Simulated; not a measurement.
# What r²SCAN and CCSD(T) cost for C6H7S

C6H7S (SMILES C=C[C+]1C=CSC1) has 14 atoms, and is taken here with a charge of +1 and with spin multiplicity 1. A run at the CCSD(T)/def2-SVP level (137 basis functions) finished in 20 s, on 4 threads of an Arm Neoverse V1. Every run below took under a minute.

Neighbour distances: C–S 1.69 to 1.83 Å, C–C 1.36 to 1.50 Å, C–H 1.10 to 1.11 Å. Single points, run with an electronic-structure code. Hardware for each run: 4 threads of an Arm Neoverse V1.

| Method | Basis | Energy (hartree) | Correlation energy (hartree) | Wall time | Notes |
| --- | --- | --- | --- | --- | --- |
| MP2 | def2-TZVPP (326 functions) | −629.74193 | −1.10852 | 8.7 s | 11 frozen orbitals |
| CCSD(T) | def2-SVP (137 functions) | −629.24736 | −1.01049 | 20 s | 11 frozen orbitals |

No ratio is drawn from the two times, since the runs differ in settings.

Another geometry was used too. Neighbour distances: C–S 1.67 to 1.81 Å, C–C 1.34 to 1.48 Å, C–H 1.08 to 1.09 Å. Single point, computed with an electronic-structure code. Settings: def2-SVP (137 functions); no search from other starts. r²SCAN-D4 took 1.6 s on 4 threads of an Arm Neoverse V1. Result: energy −630.28843 hartree.

The CCSD(T)/def2-SVP run was launched with `dft run input.yaml --threads 4 --pin off --max-ram 7830MiB --events-out events.jsonl --progress --plain --runs-dir runs`.

Times are wall-clock times, each measured once on a shared host, where other jobs can slow it. The program was a development build of December 2026, and later builds may differ in speed. Unless noted, its times include a search for a lower state from other starts. The results hold for the settings shown, and need not be converged.
